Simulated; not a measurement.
# CH9FSi3 at 8 levels of theory: results, times and hardware

CH9FSi3 (SMILES FC([SiH3])([SiH3])[SiH3]) has 14 atoms, and is taken here as neutral and with spin multiplicity 1. A run at the CCSD(T)/def2-TZVPP level (314 basis functions) finished in 5.0 s, on one NVIDIA H100 GPU and 2 threads of an AMD EPYC 7R13 (Zen 3). Every run below took under ten seconds.

Neighbour distances: Si–C 1.89 Å, C–F 1.43 Å, Si–H 1.49 Å. Single points, computed with an electronic-structure code. Hardware for each run: one NVIDIA H100 GPU and 2 threads of an AMD EPYC 7R13 (Zen 3).

| Method | Basis | Energy (hartree) | Correlation energy (hartree) | HOMO–LUMO gap (eV) | Dipole (D) | Wall time | Notes |
| --- | --- | --- | --- | --- | --- | --- | --- |
| PBE-D4 | def2-TZVPP (314 functions) | −1011.28800 | – | 5.84 | 1.03 | 2.6 s | also forces |
| r²SCAN-D4 | def2-TZVPP (314 functions) | −1011.74759 | – | 6.43 | 1.10 | 2.9 s | also forces |
| PBE0-D4 | def2-TZVPP (314 functions) | −1011.38537 | – | 8.17 | – | 2.1 s |  |
| ωB97M-V | def2-TZVPP (314 functions) | −1011.76509 | – | 12.11 | 1.18 | 6.0 s | also forces |
| ωB97X-V | def2-TZVPP (314 functions) | −1011.71721 | – | 12.55 | – | 5.0 s |  |
| B2PLYP | def2-TZVPP (314 functions) | −1011.43172 | – | – | – | 3.4 s | 17 frozen orbitals |
| MP2 | def2-QZVPP (594 functions) | −1010.30626 | −0.86819 | – | – | 5.5 s | 17 frozen orbitals |
| CCSD(T) | def2-TZVPP (314 functions) | −1010.31174 | −0.90699 | – | – | 5.0 s | 17 frozen orbitals |

No ratio to PBE-D4/def2-TZVPP is drawn for the higher levels, because of different settings or a GPU on a shared host.

The CCSD(T)/def2-TZVPP run was launched with `dft run in.yaml --threads 2 --pin off --events-out ev --progress --plain --max-ram 22528MiB --backend cuda --devices 0, --max-vram 18GiB`.

Times are wall-clock times, each measured once on a shared host, where other jobs can slow it. Other jobs may have used the GPU too. The program was a development build of December 2026, and later builds may differ in speed. Unless noted, its times include a search for a lower state from other starts. Results belong to these settings; their convergence is not shown here.
